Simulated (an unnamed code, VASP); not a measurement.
# What r²SCAN cost for ZrZnCl6

The system is a crystal of composition ZrZnCl6. A relaxation of cell and atoms at the r²SCAN+rVV10 level (8 atoms, 4×4×4 k mesh) needed 77 min in VASP, with 1 MPI rank on an AMD EPYC (Zen 5).

Starting cell: 8 atoms, space group R-3m, edges of 5.466 Å, angles of 96.6°, 19.97 Å³ per atom. Relaxation of cell and atoms, computed with VASP 6.6.1. Settings: plane waves to 550 eV with PAW (Cl, Zn, Zr_sv); a 4×4×4 k mesh; no spin polarisation. r²SCAN+rVV10 took 77 min with 1 MPI rank on an AMD EPYC (Zen 5). Result: relaxed volume 20.38 Å³/atom, gap 0.02 eV.

The time of r²SCAN+rVV10 includes a first relaxation with PBE, which took 17 min.

Starting cell: 8 atoms, space group P1, edges of 5.465, 5.433 and 5.468 Å, angles of 96.3°, 96.2° and 96.3°, 19.90 Å³ per atom. Relaxation of cell and atoms, computed with the unnamed code. Further output: fields on a grid. Settings: plane waves to 420 eV with PAW; a 4×4×4 k mesh; no spin polarisation; PBEsol. Result: relaxed volume 26.23 Å³/atom, gap 2.74 eV.

Each step of the r²SCAN+rVV10 run was launched with `mpirun -np 1 vasp_std > vasp.out`.

Each time is the wall time of a single run on a host shared with other jobs, which makes it rough. Gaps are read on the k mesh, which can miss the band edges. Results belong to these settings; their convergence is not shown here.
